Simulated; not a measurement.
# How long does CCSD(T) take for C6H10S?

C6H10S (SMILES CC1=CCCCS1) has 17 atoms, and is taken here as neutral and with spin multiplicity 1. A run at the CCSD(T)/def2-SVP level (152 basis functions) finished in 34 s, on 4 threads of an Arm Neoverse V1.

Neighbour distances: C–S 1.77 to 1.81 Å, C–C 1.34 to 1.52 Å, C–H 1.10 to 1.11 Å. Single points, run with an electronic-structure code. Hardware for each run: 4 threads of an Arm Neoverse V1.

| Method | Basis | Energy (hartree) | Correlation energy (hartree) | Wall time | Notes |
| --- | --- | --- | --- | --- | --- |
| MP2 | def2-TZVPP (368 functions) | −631.82877 | −1.18383 | 11 s | 11 frozen orbitals |
| CCSD(T) | def2-SVP (152 functions) | −631.32698 | −1.07420 | 34 s | 11 frozen orbitals |

No ratio is drawn from the two times, since the runs differ in settings.

Another geometry was used too. Neighbour distances: C–S 1.77 to 1.82 Å, C–C 1.33 to 1.53 Å, C–H 1.08 to 1.10 Å. Single point, computed with an electronic-structure code. Settings: def2-SVP (152 functions); no search from other starts. r²SCAN-D4 took 2.3 s on 4 threads of an Arm Neoverse V1. Result: energy −632.37636 hartree.

The CCSD(T)/def2-SVP run was launched with `dft run input.yaml --threads 4 --pin off --max-ram 7830MiB --events-out events.jsonl --progress --plain --runs-dir runs`.

Times are wall-clock times, each measured once on a shared host, where other jobs can slow it. The program was a development build of December 2026, and later builds may differ in speed. Unless noted, its times include a search for a lower state from other starts. Results belong to these settings; their convergence is not shown here.
